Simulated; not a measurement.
# CH6F2Ge2: results and run times by method

CH6F2Ge2 (SMILES [CH3][Ge]([F])([F])[GeH3]) has 11 atoms, and is taken here as neutral and with spin multiplicity 3, which need not be its ground state. A run at the PBE0/def2-SVPD level (190 basis functions) took 4.3 min, on 2 threads of an AMD EPYC (Zen 3). Every run below took under five minutes.

Neighbour distances include: Ge–Ge 2.41 Å, Ge–F 1.75 Å, Ge–C 1.93 Å, Ge–H 1.53 Å. Single point, run with an electronic-structure code. Settings: def2-SVPD (190 functions); unrestricted. PBE0 took 4.3 min on 2 threads of an AMD EPYC (Zen 3). Result: energy −4393.81829 hartree.

Another geometry was used too. Neighbour distances include: Ge–Ge 2.43 Å, Ge–F 1.78 Å, Ge–C 1.99 Å, Ge–H 1.50 Å. Single point, computed with an electronic-structure code. Settings: def2-SVP (136 functions); unrestricted; no search from other starts. r²SCAN-D4 took 23 s on 2 threads of an AMD EPYC (Zen 3). Result: energy −4394.45143 hartree.

The PBE0/def2-SVPD run was launched with `dft run input.yaml --threads 2 --pin off --max-ram 4350MiB --events-out events.jsonl --progress --plain --runs-dir runs`.

Times are wall-clock times, each measured once on a host shared with other jobs, which makes it rough. The times of the program are those of a development build of December 2026. Unless noted, its times include a search for a lower state from other starts. Results belong to these settings; their convergence is not shown here.
